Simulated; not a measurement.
How long does CCSD(T) take for CH6MgOSi?

CH6MgOSi has 10 atoms, and is taken here with a charge of +1 and with spin multiplicity 2. A run at the CCSD(T)/cc-pVDZ level (94 basis functions) finished in 2.2 min, on 1 thread of an Arm Neoverse V2. Every run below took under five minutes.

Neighbour distances include: Si–O 1.61 Å, Mg–O 1.80 Å, Mg–C 2.07 Å, Si–H 1.49 Å. Single points, run with an electronic-structure code. Settings: cc-pVDZ (94 functions); unrestricted. Hardware for each run: 1 thread of an Arm Neoverse V2.

Method     Energy (hartree)  Correlation energy (hartree)  Wall time  Notes
BLYP       −606.20060        –                             52 s
PBE        −605.81730        –                             31 s
r²SCAN     −606.12308        –                             3.1 min
HF         −604.52607        –                             13 s
B3LYP      −606.27691        –                             79 s
CAM-B3LYP  −606.16870        –                             1.8 min
PBE0       −605.86416        –                             92 s
B2PLYP     −605.85941        –                             79 s       8 frozen orbitals
MP2        −604.96231        −0.43624                      22 s       8 frozen orbitals
CCSD(T)    −605.01857        −0.49250                      2.2 min    8 frozen orbitals

No ratio to PBE is drawn for the higher levels, because of different settings or searches for a lower state. MP2 gives 89 % of the correlation energy of CCSD(T).

The CCSD(T) run was launched with:
    dft run input.yaml --threads 1 --pin off --max-ram 2610MiB --events-out events.jsonl --progress --plain --runs-dir runs

Each time is the wall time of a single run on a shared host, where other jobs can slow it. The times of the program are those of a development build of December 2026. Unless noted, its times include a search for a lower state from other starts. Results belong to these settings; their convergence is not shown here.
